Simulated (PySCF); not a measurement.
TmH2S2: results and run times by method

TmH2S2 has 5 atoms, and is taken here with a charge of +1 and with spin multiplicity 1. A run at the TPSSh level (79 basis functions) needed 4.0 s in PySCF, on 2 threads of an Arm Neoverse V1, building on an earlier run. Every run below took under ten seconds.

Neighbour distances: Tm–S 2.45 Å, S–H 1.36 Å. Single points with forces, run with PySCF 2.14.0. Settings: Tm lcecp-1-SVP with ECP58, S def2-SVP, H def2-SVP (79 functions); density fitting; 12 f electrons in the core, outside the multiplicity; started from an earlier run. Hardware for each run: 2 threads of an Arm Neoverse V1.

Method  Energy (hartree)  HOMO–LUMO gap (eV)  Wall time
HF      −834.22383        9.00                1.5 s
TPSSh   −836.02378        3.69                4.0 s

No ratio is drawn from the two times, because of a start from an earlier run.

The TPSSh run was launched with:
    OMP_NUM_THREADS=2 python run.py

Each time is the wall time of a single run on a host shared with other jobs, which makes it rough. Results belong to these settings; their convergence is not shown here.
